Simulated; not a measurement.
# Timings for CH4AlB: PBE, CCSD(T) and more

CH4AlB has 7 atoms, and is taken here as neutral and with spin multiplicity 1. A run at the CCSD(T)/def2-TZVPP level (160 basis functions) finished in 12 s, on 2 threads of an Arm Neoverse V2. Every run below took under a minute.

Neighbour distances: Al–B 2.07 Å, B–C 1.39 Å, Al–H 1.59 Å, C–H 1.09 Å. Single points, computed with an electronic-structure code. Settings: def2-TZVPP (160 functions). Each run used 2 threads of an Arm Neoverse V2.

| Method | Energy (hartree) | Correlation energy (hartree) | HOMO–LUMO gap (eV) | Wall time | Notes |
| --- | --- | --- | --- | --- | --- |
| PBE-D4 | −307.49360 | – | – | 1.3 s |  |
| r²SCAN-D4 | −307.65871 | – | – | 2.6 s |  |
| B3LYP-D4 | −307.77464 | – | – | 1.6 s |  |
| PBE0-D4 | −307.52810 | – | 4.77 | 1.6 s |  |
| ωB97M-V | −307.67368 | – | – | 5.0 s |  |
| CCSD(T) | −307.13299 | −0.38393 | – | 12 s | 7 frozen orbitals |

At the same numerical settings on the same kind of machine, r²SCAN-D4 took about 2.0 times as long as PBE-D4, ωB97M-V about 3.9 times and CCSD(T) about 9.2 times.

The CCSD(T) run was launched with `dft run in.yaml --threads 2 --pin off --events-out ev --progress --plain --max-ram 4352MiB`.

Times are wall-clock times, each measured once on a shared host, where other jobs can slow it. The program was a development build of December 2026, and later builds may differ in speed. Unless noted, its times include a search for a lower state from other starts. The results hold for the settings shown, and need not be converged.
